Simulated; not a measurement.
# What PBE and r²SCAN cost for YAuSi

The system is a crystal of composition YAuSi. A run at the r²SCAN level (6 atoms, 9×9×6 k mesh) took 5.3 min, on 1 thread of an Arm Neoverse V1. Every run below took under ten minutes.

Cell: 6 atoms, space group P6_3mc, edges of 4.293, 4.293 and 7.806 Å, angles of 90°, 90° and 120°, 20.77 Å³ per atom. Single points with forces, stress, bands on a path, DOS, Bader charges, populations and fields on a grid, computed with an electronic-structure code. Settings: a 9×9×6 k mesh; no spin polarisation. Each run used 1 thread of an Arm Neoverse V1.
- LDA (plane waves to 420 eV with PAW): 3.4 min; no gap, pressure −6.5 GPa, largest force 0.017 eV/Å
- PBE (plane waves to 420 eV with PAW): 3.2 min; no gap, pressure 0.0 GPa, largest force 0.001 eV/Å
- r²SCAN (plane waves to 500 eV with PAW): 5.3 min; no gap, pressure −1.3 GPa, largest force 0.040 eV/Å

No ratio to PBE is drawn for r²SCAN, since the runs differ in settings.

Starting cell: 6 atoms, space group P6_3mc, edges of 4.256, 4.256 and 7.489 Å, angles of 90°, 90° and 120°, 19.58 Å³ per atom. Relaxation of cell and atoms, run with an electronic-structure code. Further output: DOS, Bader charges, populations and fields on a grid. Settings: plane waves to 500 eV with PAW; a 9×9×5 k mesh; no spin polarisation; started from an earlier run. r²SCAN took 3.6 min on 2 threads of an Arm Neoverse V1. Result: relaxed volume 20.70 Å³/atom, no gap.

The r²SCAN (single point) run was launched with `dft run input.yaml --threads 1 --pin off --max-ram 2560MiB --backend cpu --events-out ev --progress --plain --runs-dir out`.

Times are wall-clock times, each measured once on a host shared with other jobs, which makes it rough. The times of the program are those of a development build of December 2026. Results belong to these settings; their convergence is not shown here.
